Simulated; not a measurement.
# C16H8ClN8Rh: results and run times by method

C16H8ClN8Rh has 34 atoms, and is taken here as neutral and with spin multiplicity 1. A run at the RPA@PBE/def2-SVP level (425 basis functions) finished in 18 s, on one NVIDIA H100 GPU and 2 threads of an AMD EPYC 7R13 (Zen 3), building on an earlier run. Every run below took under a minute.

Neighbour distances include: Rh–Cl 2.27 Å, Rh–N 1.98 Å, C–N 1.33 to 1.38 Å, C–C 1.37 to 1.46 Å. Single points, run with an electronic-structure code. Settings: no search from other starts; started from an earlier run. Each run used one NVIDIA H100 GPU and 2 threads of an AMD EPYC 7R13 (Zen 3).

| Method | Basis | Energy (hartree) | Correlation energy (hartree) | HOMO–LUMO gap (eV) | Dipole (D) | Wall time | Notes |
| --- | --- | --- | --- | --- | --- | --- | --- |
| PBE-D4 | def2-TZVP (869 functions) | −1622.52270 | – | 1.32 | 2.21 | 18 s | density fitting; core potential; also forces |
| B97M-V | def2-TZVP (869 functions) | −1623.69738 | – | 1.68 | – | 18 s | density fitting; core potential |
| r²SCAN-D4 | def2-TZVP (869 functions) | −1623.31720 | – | 1.61 | – | 17 s | density fitting; core potential |
| HF | STO-3G (164 functions) | −6127.56181 | – | 6.97 | – | 8.5 s |  |
| BHLYP-D4 | def2-TZVP (869 functions) | −1623.09628 | – | 3.90 | – | 15 s | density fitting; core potential |
| PBE0-D4 | def2-TZVP (869 functions) | −1622.50300 | – | 2.96 | 2.54 | 20 s | density fitting; core potential; also forces |
| r²SCANh-D4 | def2-TZVP (869 functions) | −1623.21762 | – | 2.21 | – | 12 s | density fitting; core potential |
| MP2 | def2-SVP (425 functions) | −1618.34972 | −3.92531 | – | – | 23 s | 29 frozen orbitals; core potential |
| RPA@PBE | def2-SVP (425 functions) | −1619.96501 | −5.80979 | – | – | 18 s | 29 frozen orbitals; core potential |

No ratio to PBE-D4/def2-TZVP is drawn for the higher levels, because of different settings or a start from an earlier run. A busy host probably lengthened several of these runs.

The RPA@PBE/def2-SVP run was launched with `dft run in.yaml --threads 2 --pin off --events-out ev --progress --plain --max-ram 32768MiB --backend cuda --devices 0, --max-vram 18GiB`.

Each time is the wall time of a single run on a shared host, where other jobs can slow it. Other jobs may have used the GPU too. The times of the program are those of a development build of December 2026. The results hold for the settings shown, and need not be converged.
